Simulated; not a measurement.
# Timings for CH3FGaO: HF and r²SCAN

CH3FGaO has 7 atoms, and is taken here with a charge of +1 and with spin multiplicity 1. A run at the r²SCAN-D4/def2-SVP level (89 basis functions) finished in 1.4 s, on 2 threads of an Intel Xeon Platinum 8259CL (Cascade Lake). Every run below took under ten seconds.

Neighbour distances: Ga–O 2.29 Å, C–O 1.21 Å, F–H 0.95 Å, C–H 1.10 Å. No bond of normal length joins CH2GaO and HF, which come within 2.48 Å. Single points, run with an electronic-structure code. Hardware for each run: 2 threads of an Intel Xeon Platinum 8259CL (Cascade Lake).
- r²SCAN-D4 (def2-SVP, 89 functions; no search from other starts): 1.4 s; energy −2139.05173 hartree, HOMO–LUMO gap 4.42 eV
- HF (STO-3G, 36 functions): 0.93 s; energy −2111.63177 hartree

No cost ratio is given, since the runs differ in settings.

The r²SCAN-D4/def2-SVP run was launched with `dft run input.yaml --threads 2 --pin off --max-ram 4350MiB --events-out events.jsonl --progress --plain --runs-dir runs`.

Each time is the wall time of a single run on a host shared with other jobs, which makes it rough. The times of the program are those of a development build of December 2026. Unless noted, its times include a search for a lower state from other starts. Results belong to these settings; their convergence is not shown here.
